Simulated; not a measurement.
# Cu2PbS4 at 2 levels of theory: results, times and hardware

The system is a crystal of composition Cu2PbS4. A run at the r²SCAN level (14 atoms, 6×6×6 k mesh) took 34 s, on 1 thread of an AMD EPYC 9R45 (Zen 5).

Cell: 14 atoms, space group Fd-3m, edges of 7.428 Å, angles of 60°, 20.70 Å³ per atom. Single points with forces and stress, computed with an electronic-structure code. Settings: no spin polarisation. Each run used 1 thread of an AMD EPYC 9R45 (Zen 5).

| Method | Basis | k mesh | Gap (eV) | Pressure (GPa) | Largest force (eV/Å) | Wall time |
| --- | --- | --- | --- | --- | --- | --- |
| PBE | PAW, 420 eV | 4×4×4 | none | 0.0 | 0.024 | 7.6 s |
| r²SCAN | PAW, 500 eV | 6×6×6 | none | −1.7 | 0.218 | 34 s |

No cost ratio is given, since the runs differ in settings.

The r²SCAN run was launched with `dft run input.yaml --threads 1 --pin off --max-ram 2560MiB --backend cpu --events-out ev --progress --plain --runs-dir out`.

Each time is the wall time of a single run on a shared host, where other jobs can slow it. The times of the program are those of a development build of December 2026. Results belong to these settings; their convergence is not shown here.
